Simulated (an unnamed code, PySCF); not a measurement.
# The cost of calculations on C4H7N3

C4H7N3 (SMILES Cc1n[nH]c(C)n1) has 14 atoms, and is taken here as neutral and with spin multiplicity 1. A run at the CCSD(T)/def2-SVP level (133 basis functions) finished in 22 s in the unnamed code, on 4 threads of an Arm Neoverse V1.

Neighbour distances include: N–N 1.35 Å, C–N 1.32 to 1.37 Å, C–C 1.49 Å, N–H 1.01 Å. Single points, run with the unnamed code. Each one ran with 4 threads of an Arm Neoverse V1.

| Method | Basis | Energy (hartree) | Correlation energy (hartree) | Wall time | Notes |
| --- | --- | --- | --- | --- | --- |
| MP2 | def2-TZVPP (315 functions) | −320.27375 | −1.26152 | 6.9 s | 7 frozen orbitals |
| CCSD(T) | def2-SVP (133 functions) | −319.76838 | −1.11637 | 22 s | 7 frozen orbitals |

No ratio is drawn from the two times, since the runs differ in settings.

Another geometry was used too. Neighbour distances include: N–N 1.35 Å, C–N 1.31 to 1.36 Å, C–C 1.48 Å, N–H 1.01 Å. TDDFT calculation with polarisability and fields on a grid, run with PySCF 2.14.0 (with in-house routines). Settings: def2-SVPD (196 functions); density fitting; HSE06 (3 singlets and 5 triplets). Result: lowest singlet excitation 6.25 eV, HOMO–LUMO gap 6.76 eV.

Another geometry was used too. Neighbour distances include: N–N 1.34 Å, C–N 1.31 to 1.36 Å, C–C 1.48 Å, N–H 1.01 Å. Single point, run with the unnamed code. Settings: def2-SVP (133 functions); no search from other starts. r²SCAN-D4 took 1.7 s on 4 threads of an Arm Neoverse V1. Result: energy −320.47947 hartree.

The CCSD(T)/def2-SVP run was launched with `dft run input.yaml --threads 4 --pin off --max-ram 7830MiB --events-out events.jsonl --progress --plain --runs-dir runs`.

Times are wall-clock times, each measured once on a shared host, where other jobs can slow it. The times of the unnamed code are those of a development build of December 2026. Unless noted, its times include a search for a lower state from other starts. The results hold for the settings shown, and need not be converged.
